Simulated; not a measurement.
# How long does r²SCAN take for MoSOF2?

MoSOF2 has 5 atoms, and is taken here as neutral and with spin multiplicity 1. A run at the r²SCAN-D4/def2-SVP level (91 basis functions) took 1.1 s, on 2 threads of an AMD EPYC 9B45 (Zen 5). Every run below took under ten seconds.

Neighbour distances: Mo–S 2.35 Å, Mo–O 2.14 Å, S–F 1.84 Å, S–O 1.48 Å. Single points, run with an electronic-structure code. Each one ran with 2 threads of an AMD EPYC 9B45 (Zen 5).

| Method | Basis | Energy (hartree) | HOMO–LUMO gap (eV) | Wall time | Notes |
| --- | --- | --- | --- | --- | --- |
| r²SCAN-D4 | def2-SVP (91 functions) | −740.62260 | 0.54 | 1.1 s | no search from other starts; core potential |
| HF | STO-3G (51 functions) | −4598.61275 | – | 1.9 s |  |

No cost ratio is given, since the runs differ in settings.

The r²SCAN-D4/def2-SVP run was launched with `dft run input.yaml --threads 2 --pin off --max-ram 5220MiB --events-out events.jsonl --progress --plain --runs-dir runs`.

Each time is the wall time of a single run on a shared host, where other jobs can slow it. The times of the program are those of a development build of December 2026. Unless noted, its times include a search for a lower state from other starts. Results belong to these settings; their convergence is not shown here.
